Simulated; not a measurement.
# How long does B3LYP take for C3H10O2?

C3H10O2 (SMILES CC(C)O.O) has 15 atoms, and is taken here as neutral and with spin multiplicity 1. A geometry optimisation at the B3LYP-D4/def2-TZVPP level (295 basis functions) took 62 s, on 4 threads of an AMD EPYC 9R14 (Zen 4). Every run below took under five minutes.

Neighbour distances at the start: C–O 1.44 Å, C–C 1.53 Å, O–H 0.97 to 0.99 Å, C–H 1.11 Å. No bond of normal length joins C3H8O and H2O, which come within 1.87 Å. Geometry optimisations, run with an electronic-structure code.
- PBE-D4 (def2-SVP, 120 functions): 5.2 s on 4 threads of an Arm Neoverse V1; energy −270.25566 hartree, dipole 2.66 D
- r²SCAN-D4 (def2-TZVPP, 295 functions): 72 s on 4 threads of an AMD EPYC 9R14 (Zen 4); energy −270.75890 hartree, dipole 2.26 D
- HF (6-31G*, 95 functions): 14 s on 4 threads of an Arm Neoverse V1; energy −269.13532 hartree, dipole 2.70 D
- B3LYP-D4 (def2-TZVPP, 295 functions): 62 s on 4 threads of an AMD EPYC 9R14 (Zen 4); energy −270.93546 hartree, dipole 2.40 D
- PBE0-D4 (def2-TZVPP, 295 functions): 86 s on 4 threads of an Arm Neoverse V2; energy −270.60561 hartree, dipole 2.41 D

No ratio to PBE-D4/def2-SVP is drawn for r²SCAN-D4/def2-TZVPP, B3LYP-D4/def2-TZVPP or PBE0-D4/def2-TZVPP, since the runs differ in hardware and settings.

The B3LYP-D4/def2-TZVPP run was launched with `dft run input.yaml --threads 4 --pin off --max-ram 10240MiB --backend cpu --events-out ev --progress --plain --runs-dir out`.

Times are wall-clock times, each measured once on a shared host, where other jobs can slow it. The times of the program are those of a development build of December 2026. Unless noted, its times include a search for a lower state from other starts. The results hold for the settings shown, and need not be converged.
